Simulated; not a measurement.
# Timings for Ga3Al: PBE, r²SCAN and more

The system is a crystal of composition Ga3Al. A run at the r²SCAN level (8 atoms, 6×6×8 k mesh) finished in 88 s, on 1 thread of an Intel Xeon 6975P-C (Granite Rapids). Every run below took under five minutes.

Cell: 8 atoms, space group P6_3/mmc, edges of 6.024, 6.024 and 4.685 Å, angles of 90°, 90° and 120°, 18.40 Å³ per atom. Single points with forces, stress, bands on a path, DOS, Bader charges and populations, run with an electronic-structure code. Settings: a 6×6×8 k mesh; no spin polarisation. Hardware for each run: 1 thread of an Intel Xeon 6975P-C (Granite Rapids).

| Method | Basis | Gap (eV) | Pressure (GPa) | Largest force (eV/Å) | Wall time | Notes |
| --- | --- | --- | --- | --- | --- | --- |
| LDA | PAW, 420 eV | none | −4.7 | 0.017 | 62 s |  |
| PBE | PAW, 420 eV | none | 0.0 | 0.001 | 67 s |  |
| r²SCAN | PAW, 500 eV | none | −3.1 | 0.024 | 88 s | also fields on a grid |

No ratio to PBE is drawn for r²SCAN, since the runs differ in settings.

The r²SCAN run was launched with `dft run input.yaml --threads 1 --pin off --max-ram 2560MiB --backend cpu --events-out ev --progress --plain --runs-dir out`.

Times are wall-clock times, each measured once on a host shared with other jobs, which makes it rough. The times of the program are those of a development build of December 2026. The results hold for the settings shown, and need not be converged.
